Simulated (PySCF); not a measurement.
# Timings for C7H5BrO2: KT3 and PBE0

C7H5BrO2 (SMILES C=Cc1ccoc1C(=O)Br) has 15 atoms, and is taken here as neutral and with spin multiplicity 1. An NMR calculation at the PBE0/pcSseg-1 level (219 basis functions) needed 40 s in PySCF, on 1 thread of an Arm Neoverse V2.

Neighbour distances: C–Br 1.95 Å, C–O 1.19 to 1.35 Å, C–C 1.34 to 1.45 Å, C–H 1.09 Å. NMR calculations, computed with PySCF 2.14.0 (with in-house routines). Settings: pcSseg-1 (219 functions); density fitting. Each one ran with 1 thread of an Arm Neoverse V2.
- KT3: 49 s; mean C shielding 53.2 ppm, mean H shielding 24.73 ppm, HOMO–LUMO gap 3.16 eV
- PBE0 (continuum solvent, water): 40 s; mean C shielding 41.9 ppm, mean H shielding 24.06 ppm, HOMO–LUMO gap 4.78 eV

No ratio is drawn from the two times, since the runs differ in settings.

Each time is the wall time of a single run on a shared host, where other jobs can slow it. Results belong to these settings; their convergence is not shown here.
